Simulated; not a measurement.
# Timings for C2H6GeS: PBE, CCSD(T) and more

C2H6GeS (SMILES C[C](=S)[GeH3]) has 10 atoms, and is taken here as neutral and with spin multiplicity 1. A run at the CCSD(T)/def2-TZVPP level (236 basis functions) finished in 2.2 min, on 4 threads of an Arm Neoverse V2.

Neighbour distances include: Ge–C 1.98 Å, C–S 1.61 Å, C–C 1.49 Å, Ge–H 1.53 to 1.54 Å. Single points, run with an electronic-structure code. Each run used 4 threads of an Arm Neoverse V2.

| Method | Basis | Energy (hartree) | Correlation energy (hartree) | HOMO–LUMO gap (eV) | Dipole (D) | Wall time | Notes |
| --- | --- | --- | --- | --- | --- | --- | --- |
| PBE-D4 | def2-TZVPP (236 functions) | −2554.43323 | – | 1.87 | 2.05 | 2.4 s | also forces |
| r²SCAN-D4 | def2-TZVPP (236 functions) | −2554.94018 | – | 2.17 | 2.20 | 4.8 s | also forces |
| PBE0-D4 | def2-TZVPP (236 functions) | −2554.52973 | – | 3.96 | – | 3.1 s |  |
| ωB97M-V | def2-TZVPP (236 functions) | −2554.83643 | – | 8.27 | 2.08 | 12 s | also forces |
| ωB97X-V | def2-TZVPP (236 functions) | −2554.74989 | – | 8.48 | – | 8.0 s |  |
| B2PLYP | def2-TZVPP (236 functions) | −2554.45315 | – | – | – | 6.0 s | 16 frozen orbitals |
| MP2 | def2-QZVPP (453 functions) | −2553.25997 | −1.07077 | – | – | 24 s | 16 frozen orbitals |
| CCSD(T) | def2-TZVPP (236 functions) | −2552.98052 | −0.84825 | – | – | 2.2 min | 16 frozen orbitals |

With matching settings and hardware, r²SCAN-D4/def2-TZVPP took about 2.0 times as long as PBE-D4/def2-TZVPP, and ωB97M-V/def2-TZVPP about 4.8 times. No ratio to PBE-D4/def2-TZVPP is drawn for the other higher levels, since the runs differ in settings.

The CCSD(T)/def2-TZVPP run was launched with `dft run in.yaml --threads 4 --pin off --events-out ev --progress --plain --max-ram 10444MiB`.

Each time is the wall time of a single run on a host shared with other jobs, which makes it rough. The program was a development build of December 2026, and later builds may differ in speed. Unless noted, its times include a search for a lower state from other starts. Results belong to these settings; their convergence is not shown here.
